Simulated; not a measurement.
# What HF and r²SCAN cost for C3H4B

C3H4B (SMILES [CH+]1[BH-]2C[C]12) has 8 atoms, and is taken here as neutral and with spin multiplicity 2. A run at the r²SCAN-D4/def2-SVP level (76 basis functions) took 3.6 s, on 1 thread of an Intel Xeon Platinum 8175M (Skylake). Every run below took under ten seconds.

Neighbour distances: C–C 1.33 to 1.47 Å, B–C 1.53 to 1.81 Å, C–H 1.07 to 1.09 Å, B–H 1.16 Å. Single points, run with an electronic-structure code. Settings: unrestricted. Hardware for each run: 1 thread of an Intel Xeon Platinum 8175M (Skylake).

| Method | Basis | Energy (hartree) | Wall time | Notes |
| --- | --- | --- | --- | --- |
| r²SCAN-D4 | def2-SVP (76 functions) | −141.25277 | 3.6 s | no search from other starts |
| HF | STO-3G (24 functions) | −138.77341 | 0.28 s |  |

No cost ratio is given, since the runs differ in settings. ⟨S²⟩ of the unrestricted determinant reaches 0.93, against 0.75 for a pure spin state.

The r²SCAN-D4/def2-SVP run was launched with `dft run input.yaml --threads 1 --pin off --max-ram 2610MiB --events-out events.jsonl --progress --plain --runs-dir runs`.

Each time is the wall time of a single run on a host shared with other jobs, which makes it rough. The program was a development build of December 2026, and later builds may differ in speed. Unless noted, its times include a search for a lower state from other starts. The results hold for the settings shown, and need not be converged.
